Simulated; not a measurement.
# Li9Cl9 at 3 levels of theory: results, times and hardware

Li9Cl9 has 18 atoms, and is taken here with a charge of +1 and with spin multiplicity 2. A run at the PBE0-D4/def2-TZVP level (459 basis functions) took 2.7 min, on 4 threads of an Arm Neoverse V1.

Neighbour distances: Li–Cl 2.26 to 2.56 Å, Li–Li 3.01 to 3.17 Å. Single points, computed with an electronic-structure code. Settings: def2-TZVP (459 functions); unrestricted; no search from other starts. Hardware for each run: 4 threads of an Arm Neoverse V1.

| Method | Energy (hartree) | Wall time | Notes |
| --- | --- | --- | --- |
| PBE-D4 | −4208.59727 | 1.8 min | started from an earlier run |
| PBE0-D4 | −4208.95541 | 2.7 min |  |
| r²SCAN0-D4 | −4210.14795 | 2.7 min | started from an earlier run |

No ratio to PBE-D4 is drawn for PBE0-D4 or r²SCAN0-D4, because of different settings or a start from an earlier run.

The PBE0-D4 run was launched with `dft run in.yaml --threads 4 --pin off --events-out ev --progress --plain --max-ram 9574MiB`.

Times are wall-clock times, each measured once on a shared host, where other jobs can slow it. The program was a development build of December 2026, and later builds may differ in speed. Results belong to these settings; their convergence is not shown here.
